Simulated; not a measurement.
# Timings for C6H6BOP: HF and r²SCAN

C6H6BOP (SMILES Bc1cpcc(C=O)c1) has 15 atoms, and is taken here as neutral and with spin multiplicity 1. A run at the r²SCAN-D4/def2-SVP level (160 basis functions) took 4.2 s, on 2 threads of an Arm Neoverse V2. Every run below took under ten seconds.

Neighbour distances include: C–P 1.73 to 1.74 Å, C–O 1.20 Å, C–C 1.39 to 1.47 Å, B–C 1.55 Å. Single points, computed with an electronic-structure code. Hardware for each run: 2 threads of an Arm Neoverse V2.

| Method | Basis | Energy (hartree) | HOMO–LUMO gap (eV) | Wall time | Notes |
| --- | --- | --- | --- | --- | --- |
| r²SCAN-D4 | def2-SVP (160 functions) | −673.06614 | 2.92 | 4.2 s | no search from other starts |
| HF | STO-3G (55 functions) | −662.98526 | – | 0.36 s |  |

No ratio is drawn from the two times, since the runs differ in settings.

The r²SCAN-D4/def2-SVP run was launched with `dft run input.yaml --threads 2 --pin off --max-ram 5220MiB --events-out events.jsonl --progress --plain --runs-dir runs`.

Each time is the wall time of a single run on a shared host, where other jobs can slow it. The program was a development build of December 2026, and later builds may differ in speed. Unless noted, its times include a search for a lower state from other starts. Results belong to these settings; their convergence is not shown here.
